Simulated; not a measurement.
# What PBE and r²SCAN cost for Ca2F

The system is a crystal of composition Ca2F. A relaxation of cell and atoms at the r²SCAN level (15 atoms, 10×10×6 k mesh) needed 39 min, on 4 threads of an Intel Xeon Platinum 8259CL (Cascade Lake).

Starting cell: 15 atoms, space group Cm, edges of 14.095, 14.095 and 7.920 Å, angles of 98°, 98° and 16.1°, 28.74 Å³ per atom. Relaxations of cell and atoms, computed with an electronic-structure code. Settings: a 10×10×6 k mesh; no spin polarisation.

| Method | Basis | Relaxed volume (Å³/atom) | Gap (eV) | Wall time | Hardware | Notes |
| --- | --- | --- | --- | --- | --- | --- |
| PBE | PAW, 420 eV | 28.85 | none | 13 min | 4 threads, Intel Xeon 6975P-C (Granite Rapids) | also fields on a grid |
| r²SCAN | PAW, 500 eV | 28.61 | none | 39 min | 4 threads, Intel Xeon Platinum 8259CL (Cascade Lake) |  |

No cost ratio is given, since the runs differ in hardware and settings.

The r²SCAN run was launched with `dft run input.yaml --threads 4 --pin off --max-ram 10240MiB --backend cpu --events-out ev --progress --plain --runs-dir out`.

Each time is the wall time of a single run on a host shared with other jobs, which makes it rough. The program was a development build of December 2026, and later builds may differ in speed. Results belong to these settings; their convergence is not shown here.
